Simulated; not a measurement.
# CH3NO2: results and run times by method

CH3NO2 (SMILES N.O=C=O) has 7 atoms, and is taken here as neutral and with spin multiplicity 1. A geometry optimisation at the B3LYP-D4/def2-TZVPP level (166 basis functions) needed 20 s, on 4 threads of an Arm Neoverse N1. Every run below took under a minute.

Neighbour distances at the start: C–O 1.18 Å, N–H 1.03 Å. No bond of normal length joins NH3 and CO2, which come within 2.73 Å. Geometry optimisations, run with an electronic-structure code.
- PBE-D4 (def2-SVP, 71 functions): 15 s on 2 threads of an Arm Neoverse N1; energy −244.69966 hartree, dipole 2.58 D
- r²SCAN-D4 (def2-TZVPP, 166 functions): 29 s on 4 threads of an Arm Neoverse N1; energy −245.13407 hartree, dipole 2.17 D
- HF (6-31G*, 66 functions): 11 s on 2 threads of an Arm Neoverse N1; energy −243.82400 hartree, dipole 2.38 D
- B3LYP-D4 (def2-TZVPP, 166 functions): 20 s on 4 threads of an Arm Neoverse N1; energy −245.26654 hartree, dipole 2.13 D
- PBE0-D4 (def2-TZVPP, 166 functions): 11 s on 4 threads of an Arm Neoverse V2; energy −244.98912 hartree, dipole 2.14 D

No ratio to PBE-D4/def2-SVP is drawn for r²SCAN-D4/def2-TZVPP, B3LYP-D4/def2-TZVPP or PBE0-D4/def2-TZVPP, since the runs differ in hardware and settings.

The B3LYP-D4/def2-TZVPP run was launched with `dft run input.yaml --threads 4 --pin off --max-ram 10240MiB --backend cpu --events-out ev --progress --plain --runs-dir out`.

Times are wall-clock times, each measured once on a shared host, where other jobs can slow it. The times of the program are those of a development build of December 2026. Unless noted, its times include a search for a lower state from other starts. The results hold for the settings shown, and need not be converged.
